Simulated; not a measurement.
# Timings for Si48C47O: PBEsol and HSE06

The system is a supercell of composition Si48C47O with a charge of −1 per cell. A run at the HSE06 level (96 atoms, 1×1×1 shifted k mesh) finished in 29 s, on one NVIDIA GB200 GPU and 8 threads of an Arm Neoverse V2. Every run below took under a minute.

Cell: 96 atoms, edges of 9.234, 10.663 and 10.076 Å, angles of 90°, 10.33 Å³ per atom. Single point with forces, populations and analysis of states, computed with an electronic-structure code. Settings: plane waves to 420 eV with PAW; a 1×1×1 shifted k mesh; spin-polarised; symmetry off. HSE06 took 29 s on one NVIDIA GB200 GPU and 8 threads of an Arm Neoverse V2. Result: gap 0.39 eV, largest force 0.328 eV/Å, net moment 1.00 μB.

At one k point in this cell, the results of HSE06 may be off.

Starting cell: 96 atoms, edges of 9.234, 10.663 and 10.076 Å, angles of 90°, 10.33 Å³ per atom. Its atoms' positions may differ from those above. Relaxation of the atoms, computed with an electronic-structure code. Further output: populations. Settings: plane waves to 420 eV with PAW; a 1×1×1 shifted k mesh; spin-polarised; symmetry off. PBEsol took 15 s on one NVIDIA GB200 GPU and 8 threads of an Arm Neoverse V2. Result: gap 0.09 eV, net moment 0.98 μB.

The HSE06 run was launched with `dft run in.yaml --threads 8 --pin off --max-ram 118750MiB --runs-dir r --events-out ev --progress --plain --backend cuda --devices 0, --max-vram 170GiB`.

Times are wall-clock times, each measured once on a shared host, where other jobs can slow it. Other jobs may have used the GPU too. The program was a development build of December 2026, and later builds may differ in speed. With spin, its times can include a search for a lower state. Gaps lie between the cell's highest filled and lowest empty level on the k mesh. Results belong to these settings; their convergence is not shown here.
